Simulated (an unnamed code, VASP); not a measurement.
# The cost of calculations on Cs7CrSn8I24

The system is a supercell of composition Cs7CrSn8I24 with a charge of +2 per cell. A run at the HSE06 level (40 atoms, 1×1×1 shifted k mesh) took 56 s in the unnamed code, on one NVIDIA GB200 GPU and 8 threads of an Arm Neoverse V2.

Cell: 40 atoms, edges of 12.314 Å, angles of 90°, 46.69 Å³ per atom. Single point with forces, populations and analysis of states, run with the unnamed code. Settings: plane waves to 420 eV with PAW; a 1×1×1 shifted k mesh; spin-polarised; symmetry off. HSE06 took 56 s on one NVIDIA GB200 GPU and 8 threads of an Arm Neoverse V2. Result: largest force 0.347 eV/Å.

At one k point in this cell, the results of HSE06 may be off.

The cell is the same as above. Single point with forces, stress and populations, computed with VASP 6.6.1. Settings: plane waves to 520 eV with PAW (Cr_pv, Cs_sv, I, Sn_d); a 1×1×1 shifted k mesh; spin-polarised; symmetry off; PBEsol. Result: largest force 0.058 eV/Å, net moment 3.65 μB.

The HSE06 run was launched with `dft run in.yaml --threads 8 --pin off --max-ram 118750MiB --runs-dir r --events-out ev --progress --plain --backend cuda --devices 0, --max-vram 170GiB`.

Each time is the wall time of a single run on a host shared with other jobs, which makes it rough. Other jobs may have used the GPU too. The unnamed code was a development build of December 2026, and later builds may differ in speed. With spin, its times can include a search for a lower state. Results belong to these settings; their convergence is not shown here.
